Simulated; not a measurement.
# The cost of calculations on LiTlF3

The system is a crystal of composition LiTlF3. A run at the r²SCAN level (5 atoms, 10×10×10 k mesh) finished in 83 s, on 1 thread of an Arm Neoverse N1.

Cell: 5 atoms, space group Pm-3m, edges of 3.889 Å, angles of 90°, 11.76 Å³ per atom. Single points with forces, stress, bands on a path, DOS, Bader charges, populations and fields on a grid, run with an electronic-structure code. Settings: a 10×10×10 k mesh; no spin polarisation. Hardware for each run: 1 thread of an Arm Neoverse N1.

| Method | Basis | Gap (eV) | Pressure (GPa) | Wall time |
| --- | --- | --- | --- | --- |
| PBE | PAW, 420 eV | none | 0.0 | 52 s |
| PBEsol | PAW, 420 eV | none | −4.7 | 53 s |
| r²SCAN | PAW, 500 eV | none | −4.9 | 83 s |

No ratio to PBE is drawn for r²SCAN, since the runs differ in settings.

The r²SCAN run was launched with `dft run input.yaml --threads 1 --pin off --max-ram 2048MiB --backend cpu --events-out ev --progress --plain --runs-dir out`.

Each time is the wall time of a single run on a host shared with other jobs, which makes it rough. The times of the program are those of a development build of December 2026. The results hold for the settings shown, and need not be converged.
